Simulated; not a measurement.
# C3HSi at 6 levels of theory: results, times and hardware

C3HSi has 5 atoms, and is taken here as neutral and with spin multiplicity 2. A run at the CCSD(T)/def2-TZVPP level (149 basis functions) took 60 s, on 2 threads of an Arm Neoverse V1. Every run below took under five minutes.

Neighbour distances: Si–C 1.67 to 1.82 Å, C–C 1.28 Å, C–H 1.08 Å. Single points, computed with an electronic-structure code. Settings: def2-TZVPP (149 functions); unrestricted. Each run used 2 threads of an Arm Neoverse V1.
- PBE-D4: 6.0 s; energy −403.88404 hartree
- r²SCAN-D4: 16 s; energy −404.08232 hartree
- B3LYP-D4: 8.0 s; energy −404.19866 hartree
- PBE0-D4: 9.0 s; energy −403.90714 hartree
- ωB97M-V: 26 s; energy −404.11860 hartree
- CCSD(T) (8 frozen orbitals): 60 s; energy −403.46755 hartree, correlation energy −0.57257 hartree

No ratio to PBE-D4 is drawn for the higher levels, because of different settings or searches for a lower state. ⟨S²⟩ of the unrestricted determinant reaches 1.05, against 0.75 for a pure spin state. The T1 diagnostic reaches 0.050, so coupled cluster is less dependable here than usual.

The CCSD(T) run was launched with `dft run in.yaml --threads 2 --pin off --events-out ev --progress --plain --max-ram 4352MiB`.

Each time is the wall time of a single run on a host shared with other jobs, which makes it rough. The program was a development build of December 2026, and later builds may differ in speed. Unless noted, its times include a search for a lower state from other starts. The results hold for the settings shown, and need not be converged.
